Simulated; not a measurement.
# Timings for GeSiHS: PBE, CCSDT(Q) and more

GeSiHS has 4 atoms, and is taken here as neutral and with spin multiplicity 4, which need not be its ground state. A run at the CCSDT(Q)/cc-pVDZ level (68 basis functions) needed 63 s, on 1 thread of an AMD EPYC 9B45 (Zen 5). Every run below took under five minutes.

Neighbour distances: Ge–S 2.34 Å, Ge–Si 2.29 Å, Si–S 2.13 Å, Ge–H 1.54 Å. Single points, run with an electronic-structure code. Settings: cc-pVDZ (68 functions); unrestricted. Hardware for each run: 1 thread of an AMD EPYC 9B45 (Zen 5).

| Method | Energy (hartree) | Correlation energy (hartree) | Wall time | Notes |
| --- | --- | --- | --- | --- |
| BLYP | −2765.18553 | – | 6.5 s |  |
| PBE | −2764.50773 | – | 6.5 s |  |
| r²SCAN | −2765.07666 | – | 14 s |  |
| HF | −2762.27248 | – | 3.4 s |  |
| B3LYP | −2765.20746 | – | 6.0 s |  |
| PBE0 | −2764.61661 | – | 5.5 s |  |
| ωB97M-V | −2764.97202 | – | 21 s |  |
| B2PLYP | −2764.44454 | – | 4.8 s | 24 frozen orbitals |
| MP2 | −2762.53532 | −0.26283 | 4.3 s | 24 frozen orbitals |
| RPA@PBE | −2762.71697 | −0.48629 | 9.0 s | 24 frozen orbitals |
| CCSD(T) | −2762.58650 | −0.31401 | 21 s | 24 frozen orbitals |
| CCSDT(Q) | −2762.58952 | −0.31703 | 63 s | 24 frozen orbitals |

No ratio to PBE is drawn for the higher levels, because of searches for a lower state. CCSDT(Q) lies 3.02 millihartree below CCSD(T).

The CCSDT(Q) run was launched with `dft run in.yaml --threads 1 --pin off --events-out ev --progress --plain --max-ram 2393MiB`.

Times are wall-clock times, each measured once on a shared host, where other jobs can slow it. The program was a development build of December 2026, and later builds may differ in speed. Unless noted, its times include a search for a lower state from other starts. Results belong to these settings; their convergence is not shown here.
